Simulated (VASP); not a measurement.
# TaW7C8: results and run times by method

The system is a supercell of composition TaW7C8. A run at the r²SCAN level (16 atoms, 3×3×3 k mesh) took 13 min in VASP, with 1 MPI rank on an AMD EPYC 7571.

Starting cell: 16 atoms, edges of 5.813, 5.813 and 5.673 Å, angles of 90°, 90° and 120°, 10.38 Å³ per atom. Relaxation of the atoms, run with VASP 6.6.1. Settings: plane waves to 520 eV with PAW (C, Ta_pv, W_sv); a 3×3×2 k mesh; no spin polarisation. PBE-D3(BJ) took 7.0 min with 1 MPI rank on an Intel Xeon. Result: no gap.

Another structure of this composition: 16 atoms, edges of 6.202 Å, angles of 60°, 10.54 Å³ per atom. Single point with forces and stress, run with VASP 6.6.1. Settings: plane waves to 580 eV with PAW (C, Ta_pv, W_sv); a 3×3×3 k mesh; no spin polarisation. r²SCAN took 13 min with 1 MPI rank on an AMD EPYC 7571. Result: no gap, pressure −0.1 GPa, largest force 0.328 eV/Å.

The time of r²SCAN includes a first step with PBE, which took 3.3 min.

Each step of the r²SCAN run was launched with `mpirun -np 1 vasp_std > vasp.out`.

Each time is the wall time of a single run on a host shared with other jobs, which makes it rough. The 3×3×2 mesh is coarse, and a denser one would cost more. Results belong to these settings; their convergence is not shown here.
